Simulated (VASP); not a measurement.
Na: results and run times by method

The system is a periodic cell of composition Na. A run at the r²SCAN level (3 atoms, 6×6×2 k mesh) needed 2.4 min in VASP, with 1 MPI rank on an Intel Xeon Platinum 8259CL (Cascade Lake). Every run below took under ten minutes.

Cell: 3 atoms, edges of 3.697, 3.697 and 9.614 Å, angles of 101.3°, 101.3° and 60.3°, 37.05 Å³ per atom. Single points with forces and stress, run with VASP 6.6.1. Settings: plane waves to 520 eV with PAW (Na_pv); no spin polarisation. Each one ran with 1 MPI rank on an Intel Xeon Platinum 8259CL (Cascade Lake).

Method  k mesh   Gap (eV)  Pressure (GPa)  Wall time  Notes
PBE     10×10×4  none      0.0             2.8 min
PBEsol  12×12×4  none      −0.1            5.2 min
r²SCAN  6×6×2    none      0.2             2.4 min    also fields on a grid

No ratio to PBE is drawn for r²SCAN, since the runs differ in settings. The time of r²SCAN includes a first step with PBE, which took 20 s.

Each step of the r²SCAN run was launched with:
    mpirun -np 1 vasp_std > vasp.out

Times are wall-clock times, each measured once on a shared host, where other jobs can slow it. The results hold for the settings shown, and need not be converged.
